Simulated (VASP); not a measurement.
# How long does r²SCAN take for Ti4V?

The system is a slab of composition Ti4V. A run at the r²SCAN level (5 atoms, 16×16×1 k mesh) finished in 22 min in VASP, with 1 MPI rank on an Intel Xeon (Emerald Rapids).

Cell: 5 atoms, edges of 2.936, 2.936 and 25.283 Å, angles of 90°, 90° and 120°. Single point with forces, stress and fields on a grid, computed with VASP 6.6.1. Settings: plane waves to 440 eV with PAW (Ti_sv, V_sv); a 16×16×1 k mesh; no spin polarisation. r²SCAN took 22 min with 1 MPI rank on an Intel Xeon (Emerald Rapids). Result: no gap, largest force 0.437 eV/Å.

The time of r²SCAN includes a first step with PBE, which took 6.1 min.

Another structure of this composition: 5 atoms, edges of 2.864, 2.864 and 25.076 Å, angles of 90°, 90° and 120°. Single point with forces and stress, run with VASP 6.6.1. Settings: plane waves to 400 eV with PAW (Ti_sv, V_sv); a 16×16×1 k mesh; no spin polarisation. LDA took 4.1 min with 1 MPI rank on an AMD EPYC (Zen 5). Result: no gap, largest force 0.494 eV/Å.

Each step of the r²SCAN run was launched with `mpirun -np 1 vasp_std > vasp.out`.

Times are wall-clock times, each measured once on a host shared with other jobs, which makes it rough. The results hold for the settings shown, and need not be converged.
